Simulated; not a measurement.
# Timings for CH2BO2: r²SCAN, CCSD(T) and more

CH2BO2 (SMILES O=C1[BH2-]O1) has 6 atoms, and is taken here with a charge of −1 and with spin multiplicity 1. A run at the CCSD(T)/def2-SVPD level (102 basis functions) needed 18 s, on 1 thread of an Intel Xeon at 2.5 GHz (Skylake/Cascade Lake). Every run below took under a minute.

Neighbour distances: C–O 1.24 to 1.34 Å, B–O 1.66 Å, B–C 1.55 Å, B–H 1.23 Å. Single points, computed with an electronic-structure code. Each one ran with 1 thread of an Intel Xeon at 2.5 GHz (Skylake/Cascade Lake).
- MP2 (def2-TZVPPD, 188 functions; 4 frozen orbitals): 6.9 s; energy −214.29986 hartree, correlation energy −0.75259 hartree
- CCSD(T) (def2-SVPD, 102 functions; 4 frozen orbitals): 18 s; energy −213.97209 hartree, correlation energy −0.66673 hartree

No cost ratio is given, since the runs differ in settings.

Another geometry was used too. Neighbour distances: C–O 1.23 to 1.31 Å, B–O 1.59 Å, B–C 1.51 Å, B–H 1.20 Å. Single point, computed with an electronic-structure code. Settings: def2-SVPD (102 functions); no search from other starts. r²SCAN-D4 took 3.6 s on 1 thread of an Intel Xeon at 2.5 GHz (Skylake/Cascade Lake). Result: energy −214.39745 hartree.

The CCSD(T)/def2-SVPD run was launched with `dft run input.yaml --threads 1 --pin off --max-ram 2610MiB --events-out events.jsonl --progress --plain --runs-dir runs`.

Times are wall-clock times, each measured once on a shared host, where other jobs can slow it. The times of the program are those of a development build of December 2026. Unless noted, its times include a search for a lower state from other starts. Results belong to these settings; their convergence is not shown here.
